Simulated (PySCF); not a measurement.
# C4H10ClFSi: results and run times by method

C4H10ClFSi (SMILES C[Si](C)(C)C(F)Cl) has 17 atoms, and is taken here as neutral and with spin multiplicity 1. An NMR calculation at the PBE0/pcSseg-2 level (406 basis functions) finished in 2.6 min in PySCF, on 2 threads of an AMD EPYC. Every run below took under five minutes.

Neighbour distances: C–Cl 1.79 Å, Si–C 1.86 to 1.92 Å, C–F 1.37 Å, C–H 1.09 Å. NMR calculations, run with PySCF 2.14.0 (with in-house routines). Settings: pcSseg-2 (406 functions); density fitting. Hardware for each run: 2 threads of an AMD EPYC.

| Method | Mean C shielding (ppm) | Mean H shielding (ppm) | HOMO–LUMO gap (eV) | Wall time | Notes |
| --- | --- | --- | --- | --- | --- |
| KT3 | 158.4 | 30.83 | 5.96 | 2.3 min |  |
| B97-2 | 161.1 | 30.87 | 7.91 | 2.2 min |  |
| PBE0 | 161.8 | 30.76 | 8.14 | 2.6 min | also field gradients |
| ωB97X-D | 162.2 | 30.88 | 11.71 | 2.7 min |  |

With matching settings and hardware, ωB97X-D took about 1.2 times as long as KT3. No ratio to KT3 is drawn for PBE0, since the runs differ in settings.

Times are wall-clock times, each measured once on a shared host, where other jobs can slow it. The results hold for the settings shown, and need not be converged.
